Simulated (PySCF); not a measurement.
# Timings for C4H6O2S: B97-D and PBE0

C4H6O2S (SMILES CSC1OCC1=O) has 13 atoms, and is taken here as neutral and with spin multiplicity 1. An NMR calculation at the PBE0/pcSseg-1 level (156 basis functions) took 26 s in PySCF, on 1 thread of an Intel Xeon Platinum 8488C (Sapphire Rapids). Every run below took under a minute.

Neighbour distances: C–S 1.81 to 1.82 Å, C–O 1.19 to 1.43 Å, C–C 1.51 to 1.52 Å, C–H 1.08 to 1.09 Å. NMR calculations, run with PySCF 2.14.0 (with in-house routines). Settings: pcSseg-1 (156 functions); density fitting. Each run used 1 thread of an Intel Xeon Platinum 8488C (Sapphire Rapids).

| Method | Mean C shielding (ppm) | Mean H shielding (ppm) | HOMO–LUMO gap (eV) | Wall time | Notes |
| --- | --- | --- | --- | --- | --- |
| B97-D | 76.2 | 27.86 | 3.16 | 37 s |  |
| PBE0 | 80.9 | 27.83 | 5.43 | 26 s | also field gradients |

No cost ratio is given, since the runs differ in settings.

Each time is the wall time of a single run on a shared host, where other jobs can slow it. The results hold for the settings shown, and need not be converged.
